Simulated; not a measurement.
# Timings for CHFSiZn: r²SCAN, CCSD(T) and more

CHFSiZn has 5 atoms, and is taken here with a charge of −1 and with spin multiplicity 2. A run at the CCSD(T)/def2-SVPD level (109 basis functions) needed 38 s, on 2 threads of an Intel Xeon 6975P-C (Granite Rapids). Every run below took under a minute.

Neighbour distances include: Zn–Si 2.87 Å, Zn–C 1.93 Å, Si–F 1.73 Å, Si–C 1.76 Å. Single points, run with an electronic-structure code. Settings: unrestricted. Hardware for each run: 2 threads of an Intel Xeon 6975P-C (Granite Rapids).

| Method | Basis | Energy (hartree) | Correlation energy (hartree) | Wall time | Notes |
| --- | --- | --- | --- | --- | --- |
| MP2 | def2-TZVPPD (209 functions) | −2206.04530 | −1.36414 | 19 s | 12 frozen orbitals |
| CCSD(T) | def2-SVPD (109 functions) | −2205.00815 | −0.83160 | 38 s | 12 frozen orbitals |

No ratio is drawn from the two times, since the runs differ in settings.

Another geometry was used too. Neighbour distances include: Zn–Si 2.48 Å, Zn–C 2.19 Å, Si–F 1.94 Å, Si–C 1.76 Å. Single point, computed with an electronic-structure code. Settings: def2-SVPD (109 functions); unrestricted; no search from other starts. r²SCAN-D4 took 2.0 s on 2 threads of an Intel Xeon 6975P-C (Granite Rapids). Result: energy −2206.88534 hartree.

The CCSD(T)/def2-SVPD run was launched with `dft run input.yaml --threads 2 --pin off --max-ram 4350MiB --events-out events.jsonl --progress --plain --runs-dir runs`.

Times are wall-clock times, each measured once on a host shared with other jobs, which makes it rough. The times of the program are those of a development build of December 2026. Unless noted, its times include a search for a lower state from other starts. The results hold for the settings shown, and need not be converged.
